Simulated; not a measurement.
Zn3Se3 at 8 levels of theory: results, times and hardware

Zn3Se3 has 6 atoms, and is taken here with a charge of +1 and with spin multiplicity 2. A run at the RPA@PBE/def2-SVP level (189 basis functions) needed 20 s, on 4 threads of an Arm Neoverse N1, building on an earlier run. Every run below took under five minutes.

Neighbour distances: Se–Se 2.40 Å, Zn–Se 2.29 to 2.63 Å, Zn–Zn 2.67 Å. Single points, computed with an electronic-structure code. Settings: unrestricted; no search from other starts. Each one ran with 4 threads of an Arm Neoverse N1.

Method     Basis                     Energy (hartree)  Correlation energy (hartree)  Wall time  Notes
PBE-D4     def2-SVP (189 functions)  −12539.21863      –                             11 s       started from an earlier run; also forces
r²SCAN-D4  def2-SVP (189 functions)  −12541.04810      –                             27 s       started from an earlier run
HF         STO-3G (108 functions)    −12392.96439      –                             3.2 min
BHLYP-D4   def2-SVP (189 functions)  −12540.97541      –                             28 s       started from an earlier run
LC-ωPBE    def2-SVP (189 functions)  −12539.36980      –                             18 s       started from an earlier run
PBE0-D4    def2-SVP (189 functions)  −12539.52327      –                             16 s       started from an earlier run
MP2        def2-SVP (189 functions)  −12532.80955      −1.55233                      31 s       54 frozen orbitals; started from an earlier run
RPA@PBE    def2-SVP (189 functions)  −12533.21691      −2.07201                      20 s       54 frozen orbitals; started from an earlier run

No ratio to PBE-D4/def2-SVP is drawn for the higher levels, since the runs differ in settings. ⟨S²⟩ of the unrestricted determinant reaches 4.87, against 0.75 for a pure spin state.

The RPA@PBE/def2-SVP run was launched with:
    dft run in.yaml --threads 4 --pin off --events-out ev --progress --plain --max-ram 4787MiB

Times are wall-clock times, each measured once on a host shared with other jobs, which makes it rough. The times of the program are those of a development build of December 2026. The results hold for the settings shown, and need not be converged.
